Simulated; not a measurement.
# LiSi17N24 at 2 levels of theory: results, times and hardware

The system is a supercell of composition LiSi17N24 with a charge of −1 per cell. A run at the HSE06 level (42 atoms, 1×1×1 shifted k mesh) finished in 7.2 s, on one NVIDIA GB200 GPU and 8 threads of an Arm Neoverse V2. Every run below took under ten seconds.

Cell: 42 atoms, edges of 7.625, 7.625 and 8.731 Å, angles of 90°, 90° and 120°, 10.47 Å³ per atom. Single point with forces, populations and analysis of states, run with an electronic-structure code. Settings: plane waves to 420 eV with PAW; a 1×1×1 shifted k mesh; no spin polarisation; symmetry off. HSE06 took 7.2 s on one NVIDIA GB200 GPU and 8 threads of an Arm Neoverse V2. Result: gap 0.50 eV, largest force 0.186 eV/Å.

At one k point in this cell, the results of HSE06 may be off.

Starting cell: 42 atoms, edges of 7.625, 7.625 and 8.731 Å, angles of 90°, 90° and 120°, 10.47 Å³ per atom. Its atoms' positions may differ from those above. Relaxation of the atoms, run with an electronic-structure code. Further output: populations. Settings: plane waves to 420 eV with PAW; a 1×1×1 shifted k mesh; no spin polarisation; symmetry off. PBEsol took 4.5 s on one NVIDIA GB200 GPU and 8 threads of an Arm Neoverse V2. Result: gap 0.05 eV.

The HSE06 run was launched with `dft run in.yaml --threads 8 --pin off --max-ram 118750MiB --runs-dir r --events-out ev --progress --plain --backend cuda --devices 0, --max-vram 170GiB`.

Times are wall-clock times, each measured once on a host shared with other jobs, which makes it rough. Other jobs may have used the GPU too. The program was a development build of December 2026, and later builds may differ in speed. Gaps lie between the cell's highest filled and lowest empty level on the k mesh. The 1×1×1 mesh is coarse, and a denser one would cost more. The results hold for the settings shown, and need not be converged.
